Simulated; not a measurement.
Timings for Bi4Te6: PBE, HSE06 and more

The system is a slab of composition Bi4Te6. A run at the HSE06 level (10 atoms, 4×4×1 k mesh) finished in 74 s, on 8 threads of an Arm Neoverse V1.

Cell: 10 atoms, edges of 4.381, 4.381 and 33.537 Å, angles of 90°, 90° and 120°. Single points, run with an electronic-structure code. Settings: no spin polarisation. Hardware for each run: 8 threads of an Arm Neoverse V1.

Method  Basis                         k mesh  Gap (eV)  Largest force (eV/Å)  Wall time  Notes
PBEsol  PAW (an earlier set), 420 eV  4×4×1   0.52      0.066                 3.7 s      also forces
r²SCAN  PAW (an earlier set), 500 eV  6×6×1   0.74      0.166                 15 s       also forces
HSE06   PAW (an earlier set), 420 eV  4×4×1   0.88      –                     74 s

No ratio to PBEsol is drawn for r²SCAN or HSE06, since the runs differ in settings. From PBEsol to HSE06 the gap goes from 0.52 to 0.88 eV.

Another structure of this composition, at the start: 10 atoms, edges of 4.369, 4.369 and 61.237 Å, angles of 90°, 90° and 120°. Relaxations of the atoms and part of the cell, run with an electronic-structure code. Settings: a 9×9×1 k mesh; no spin polarisation. Each run used 4 threads of an Arm Neoverse V1.

Method  Basis        Gap (eV)  Wall time  Notes
PBE     PAW, 420 eV  0.69      3.9 min
r²SCAN  PAW, 500 eV  1.01      8.6 min    also fields on a grid

No ratio is drawn from the two times, since the runs differ in settings.

The HSE06 run was launched with:
    dft run input.yaml --threads 8 --pin off --max-ram 18432MiB --backend cpu --events-out ev --progress --plain --runs-dir out

Times are wall-clock times, each measured once on a shared host, where other jobs can slow it. The times of the program are those of a development build of December 2026. Gaps lie between the cell's highest filled and lowest empty level on the k mesh. Results belong to these settings; their convergence is not shown here.
